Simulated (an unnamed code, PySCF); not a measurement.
C5H5F2O: results and run times by method

C5H5F2O (SMILES C[c+]1cc1OC(F)F) has 13 atoms, and is taken here with a charge of +1 and with spin multiplicity 1. A run at the CCSD(T)/def2-SVP level (137 basis functions) needed 33 s in the unnamed code, on 4 threads of an Arm Neoverse V1.

Neighbour distances: C–F 1.32 Å, C–O 1.28 to 1.44 Å, C–C 1.36 to 1.46 Å, C–H 1.09 to 1.10 Å. Single points, computed with the unnamed code. Each one ran with 4 threads of an Arm Neoverse V1.

Method   Basis                       Energy (hartree)  Correlation energy (hartree)  Wall time  Notes
MP2      def2-TZVPP (318 functions)  −467.35105        −1.47529                      7.2 s      8 frozen orbitals
CCSD(T)  def2-SVP (137 functions)    −466.56715        −1.25000                      33 s       8 frozen orbitals

No cost ratio is given, since the runs differ in settings.

Another geometry was used too. Neighbour distances: C–F 1.33 Å, C–O 1.28 to 1.42 Å, C–C 1.38 to 1.43 Å, C–H 1.07 to 1.10 Å. TDDFT calculation with polarisability and fields on a grid, computed with PySCF 2.14.0 (with in-house routines). Settings: def2-SVPD (209 functions); density fitting; PBE0 (6 singlets and 2 triplets). Result: lowest singlet excitation 6.75 eV, HOMO–LUMO gap 8.47 eV.

Neighbour distances: C–F 1.33 Å, C–O 1.28 to 1.42 Å, C–C 1.38 to 1.43 Å, C–H 1.07 to 1.10 Å. Single point, run with the unnamed code. Settings: def2-SVP (137 functions); no search from other starts. r²SCAN-D4 took 1.7 s on 4 threads of an Arm Neoverse V1. Result: energy −467.51269 hartree.

The CCSD(T)/def2-SVP run was launched with:
    dft run input.yaml --threads 4 --pin off --max-ram 7830MiB --events-out events.jsonl --progress --plain --runs-dir runs

Each time is the wall time of a single run on a host shared with other jobs, which makes it rough. The times of the unnamed code are those of a development build of December 2026. Unless noted, its times include a search for a lower state from other starts. The results hold for the settings shown, and need not be converged.
